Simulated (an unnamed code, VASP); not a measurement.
# Cd3O2: results and run times by method

The system is a crystal of composition Cd3O2. A run at the r²SCAN level (5 atoms, 12×12×4 k mesh) finished in 28 s in the unnamed code, on 1 thread of an Arm Neoverse V2.

Cell: 5 atoms, space group P-3m1, edges of 3.359, 3.359 and 7.993 Å, angles of 90°, 90° and 120°, 15.62 Å³ per atom. Single points with forces and stress, computed with the unnamed code. Settings: a 12×12×4 k mesh; no spin polarisation. Each one ran with 1 thread of an Arm Neoverse V2.

| Method | Basis | Gap (eV) | Pressure (GPa) | Largest force (eV/Å) | Wall time | Notes |
| --- | --- | --- | --- | --- | --- | --- |
| PBE | PAW, 420 eV | none | 0.0 | 0.001 | 57 s | also bands on a path, DOS, Bader charges, populations and fields on a grid |
| r²SCAN | PAW, 500 eV | none | −4.2 | 0.143 | 28 s |  |

No cost ratio is given, since the runs differ in settings.

Starting cell: 5 atoms, space group P-3m1, edges of 3.746, 3.746 and 7.478 Å, angles of 90°, 90° and 120°, 18.18 Å³ per atom. Relaxation of cell and atoms, run with VASP 6.6.1. Settings: plane waves to 660 eV with PAW (Cd, O); a 12×12×6 k mesh; no spin polarisation. r²SCAN result: relaxed volume 18.38 Å³/atom, no gap.

The r²SCAN (unnamed code) run was launched with `dft run input.yaml --threads 1 --pin off --max-ram 2560MiB --backend cpu --events-out ev --progress --plain --runs-dir out`.

Times are wall-clock times, each measured once on a host shared with other jobs, which makes it rough. The times of the unnamed code are those of a development build of December 2026. The results hold for the settings shown, and need not be converged.
